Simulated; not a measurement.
# How long does r²SCAN take for SrSnSe3?

The system is a crystal of composition SrSnSe3. A relaxation of cell and atoms at the r²SCAN+rVV10 level (5 atoms, 6×6×6 k mesh) finished in 4.2 min, on 2 threads of an AMD EPYC (Zen 3). Every run below took under five minutes.

Starting cell: 5 atoms, space group R3m, edges of 9.191 Å, angles of 26.3°, 26.80 Å³ per atom. Relaxation of cell and atoms, computed with an electronic-structure code. Further output: fields on a grid. Settings: plane waves to 500 eV with PAW; a 6×6×6 k mesh; no spin polarisation. r²SCAN+rVV10 took 4.2 min on 2 threads of an AMD EPYC (Zen 3). Result: relaxed volume 27.31 Å³/atom, gap 0.44 eV.

Starting cell: 5 atoms, space group R3m, edges of 10.638 Å, angles of 23°, 32.29 Å³ per atom. Relaxation of cell and atoms, run with an electronic-structure code. Settings: plane waves to 420 eV with PAW; a 6×6×6 k mesh; no spin polarisation. PBEsol took 2.8 min on 2 threads of an AMD EPYC (Zen 3). Result: relaxed volume 26.80 Å³/atom, gap 0.23 eV.

The r²SCAN+rVV10 run was launched with `dft run input.yaml --threads 2 --pin off --max-ram 2211MiB --backend cpu --events-out ev --progress --plain --runs-dir out`.

Times are wall-clock times, each measured once on a host shared with other jobs, which makes it rough. The times of the program are those of a development build of December 2026. Gaps are read on the k mesh, which can miss the band edges. Results belong to these settings; their convergence is not shown here.
